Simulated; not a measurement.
# Ba4O5 at 3 levels of theory: results, times and hardware

Ba4O5 has 9 atoms, and is taken here with a charge of +1 and with spin multiplicity 2. A run at the PBE0-D4/def2-TZVP level (315 basis functions) finished in 2.6 min, on 4 threads of an Arm Neoverse V1.

Neighbour distances: Ba–Ba 3.65 to 3.78 Å, Ba–O 2.39 to 2.61 Å, O–O 1.48 Å. Single points, computed with an electronic-structure code. Settings: def2-TZVP (315 functions); unrestricted; no search from other starts; core potential. Hardware for each run: 4 threads of an Arm Neoverse V1.

| Method | Energy (hartree) | Wall time | Notes |
| --- | --- | --- | --- |
| PBE-D4 | −478.15685 | 30 s | started from an earlier run |
| LC-ωPBE | −478.25738 | 59 s | started from an earlier run |
| PBE0-D4 | −478.00807 | 2.6 min |  |

No ratio to PBE-D4 is drawn for LC-ωPBE or PBE0-D4, because of different settings or a start from an earlier run.

The PBE0-D4 run was launched with `dft run in.yaml --threads 4 --pin off --events-out ev --progress --plain --max-ram 4787MiB`.

Times are wall-clock times, each measured once on a host shared with other jobs, which makes it rough. The program was a development build of December 2026, and later builds may differ in speed. Results belong to these settings; their convergence is not shown here.
